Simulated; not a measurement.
# The cost of calculations on SiNHO

SiNHO (SMILES [N-]1O[SiH]1) has 4 atoms, and is taken here with a charge of −1 and with spin multiplicity 2. A run at the r²SCAN-D4/def2-SVPD level (75 basis functions) took 3.9 s, on 1 thread of an Intel Xeon at 2.5 GHz (Skylake/Cascade Lake). Every run below took under ten seconds.

Neighbour distances: Si–O 1.67 Å, Si–N 1.65 Å, N–O 1.58 Å, Si–H 1.50 Å. Single points, run with an electronic-structure code. Settings: unrestricted. Hardware for each run: 1 thread of an Intel Xeon at 2.5 GHz (Skylake/Cascade Lake).
- r²SCAN-D4 (def2-SVPD, 75 functions; no search from other starts): 3.9 s; energy −419.68923 hartree
- HF (STO-3G, 20 functions): 0.39 s; energy −413.47174 hartree

No cost ratio is given, since the runs differ in settings. ⟨S²⟩ of the unrestricted determinant reaches 0.93, against 0.75 for a pure spin state.

The r²SCAN-D4/def2-SVPD run was launched with `dft run input.yaml --threads 1 --pin off --max-ram 2610MiB --events-out events.jsonl --progress --plain --runs-dir runs`.

Each time is the wall time of a single run on a host shared with other jobs, which makes it rough. The times of the program are those of a development build of December 2026. Unless noted, its times include a search for a lower state from other starts. The results hold for the settings shown, and need not be converged.
